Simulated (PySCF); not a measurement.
# C4H7BGeO2: results and run times by method

C4H7BGeO2 (SMILES O[B](O)[GeH]1[CH]=CC=[CH]1) has 15 atoms, and is taken here as neutral and with spin multiplicity 1. An NMR calculation at the PBE0/pcSseg-1 level (195 basis functions) needed 42 s in PySCF, on 1 thread of an Arm Neoverse V1. Every run below took under a minute.

Neighbour distances include: Ge–C 1.95 Å, B–Ge 2.08 Å, B–O 1.35 to 1.36 Å, C–C 1.35 to 1.48 Å. NMR calculations, run with PySCF 2.14.0 (with in-house routines). Settings: pcSseg-1 (195 functions); density fitting. Each one ran with 1 thread of an Arm Neoverse V1.

| Method | Mean C shielding (ppm) | Mean H shielding (ppm) | HOMO–LUMO gap (eV) | Wall time | Notes |
| --- | --- | --- | --- | --- | --- |
| CAM-B3LYP | 33.4 | 25.61 | 7.76 | 46 s |  |
| PBE0 | 38.1 | 25.47 | 5.37 | 42 s | also field gradients and fields on a grid |

No cost ratio is given, since the runs differ in settings.

Each time is the wall time of a single run on a shared host, where other jobs can slow it. Results belong to these settings; their convergence is not shown here.
